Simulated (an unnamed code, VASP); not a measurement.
# MnN: results and run times by method

The system is a crystal of composition MnN. A relaxation of cell and atoms at the r²SCAN level (4 atoms, 12×12×4 k mesh) needed 1.9 min in the unnamed code, on 1 thread of an Arm Neoverse V2.

Starting cell: 4 atoms, space group P6_3/mmc, edges of 2.834, 2.834 and 4.891 Å, angles of 90°, 90° and 120°, 8.51 Å³ per atom. Relaxation of cell and atoms, run with the unnamed code. Further output: populations. Settings: plane waves to 500 eV with PAW; a 12×12×4 k mesh; spin-polarised. r²SCAN took 1.9 min on 1 thread of an Arm Neoverse V2. Result: relaxed volume 9.58 Å³/atom, no gap, net moment 7.40 μB.

Another cell: 4 atoms, space group P6_3/mmc, edges of 2.878, 2.878 and 4.953 Å, angles of 90°, 90° and 120°, 8.88 Å³ per atom. Single point with forces, stress and populations, run with VASP 6.6.1. Settings: plane waves to 600 eV with PAW (Mn_pv, N); a 6×6×4 k mesh; spin-polarised; PBE. Result: no gap, pressure 1.7 GPa, net moment 5.53 μB.

The r²SCAN run was launched with `dft run input.yaml --threads 1 --pin off --max-ram 2560MiB --backend cpu --events-out ev --progress --plain --runs-dir out`.

Each time is the wall time of a single run on a host shared with other jobs, which makes it rough. The times of the unnamed code are those of a development build of December 2026. With spin, its times can include a search for a lower state. Some runs may not have reached the lowest state. Results belong to these settings; their convergence is not shown here.
